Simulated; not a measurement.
How long does B97M-V take for TaHO2ClF?

TaHO2ClF has 6 atoms, and is taken here with a charge of +1 and with spin multiplicity 2. A run at the B97M-V/def2-TZVPP level (205 basis functions) took 41 s, on 4 threads of an Intel Xeon Platinum 8488C (Sapphire Rapids). Every run below took under a minute.

Neighbour distances: Ta–Cl 2.30 Å, Ta–F 1.87 Å, Ta–O 1.71 to 1.89 Å, O–H 0.96 Å. Single points, computed with an electronic-structure code. Settings: core potential. Each run used 4 threads of an Intel Xeon Platinum 8488C (Sapphire Rapids).

Method  Basis                       Energy (hartree)  Wall time  Notes
PBE-D4  def2-SVPD (139 functions)   −767.26341        12 s       unrestricted
B97M-V  def2-TZVPP (205 functions)  −767.91186        41 s       restricted open-shell; also forces

No cost ratio is given, since the runs differ in settings.

The B97M-V/def2-TZVPP run was launched with:
    dft run in.yaml --threads 4 --pin off --events-out ev --progress --plain --max-ram 10444MiB

Each time is the wall time of a single run on a host shared with other jobs, which makes it rough. The times of the program are those of a development build of December 2026. Unless noted, its times include a search for a lower state from other starts. The results hold for the settings shown, and need not be converged.
